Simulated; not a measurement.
# What PBE and PBE0 cost for BiOI

BiOI has 3 atoms, and is taken here with a charge of −1 and with spin multiplicity 2. A run at the PBE0-D4/def2-TZVPD level (155 basis functions) needed 2.3 s, on 4 threads of an AMD EPYC 9B14, building on an earlier run. Every run below took under ten seconds.

Neighbour distances: Bi–I 2.85 Å, Bi–O 1.90 Å. Single points, run with an electronic-structure code. Settings: def2-TZVPD (155 functions); unrestricted; no search from other starts; core potential; started from an earlier run. Hardware for each run: 4 threads of an AMD EPYC 9B14.

| Method | Energy (hartree) | Wall time |
| --- | --- | --- |
| PBE-D4 | −587.64630 | 1.4 s |
| r²SCAN-D4 | −587.87875 | 2.9 s |
| PBE0-D4 | −587.62970 | 2.3 s |

No ratio to PBE-D4 is drawn for r²SCAN-D4 or PBE0-D4, because of a start from an earlier run. The highest filled level lies above zero in at least one run, where the extra charge is then held only by the finite basis.

The PBE0-D4 run was launched with `dft run in.yaml --threads 4 --pin off --events-out ev --progress --plain --max-ram 3916MiB`.

Times are wall-clock times, each measured once on a shared host, where other jobs can slow it. The program was a development build of December 2026, and later builds may differ in speed. Results belong to these settings; their convergence is not shown here.
